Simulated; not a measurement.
What PBE-QIDH and B2PLYP cost for C3H6GaN

C3H6GaN has 11 atoms, and is taken here with a charge of +1 and with spin multiplicity 2. A run at the B2PLYP/cc-pVTZ-DK level (247 basis functions) needed 49 s, on 4 threads of an Arm Neoverse V2. Every run below took under five minutes.

Neighbour distances include: Ga–N 1.92 Å, Ga–C 2.00 to 2.29 Å, C–N 1.41 Å, C–C 1.32 to 1.44 Å. The geometry need not be a minimum. Single point with forces, run with an electronic-structure code. Settings: cc-pVTZ-DK (247 functions); unrestricted. B2PLYP (13 frozen orbitals) took 49 s on 4 threads of an Arm Neoverse V2. Result: energy −2115.80897 hartree.

Another geometry was used too. Neighbour distances include: Ga–N 1.99 Å, Ga–C 1.87 to 2.19 Å, C–N 1.28 Å, C–C 1.31 to 1.56 Å. The geometry need not be a minimum. Single point with forces, computed with an electronic-structure code. Settings: aug-cc-pVDZ (182 functions); unrestricted. PBE-QIDH (13 frozen orbitals) took 87 s on 4 threads of an Arm Neoverse V2. Result: energy −2096.18731 hartree.

The B2PLYP/cc-pVTZ-DK run was launched with:
    dft run in.yaml --threads 4 --pin off --events-out ev --progress --plain --max-ram 10444MiB

Each time is the wall time of a single run on a host shared with other jobs, which makes it rough. The times of the program are those of a development build of December 2026. Unless noted, its times include a search for a lower state from other starts. Results belong to these settings; their convergence is not shown here.
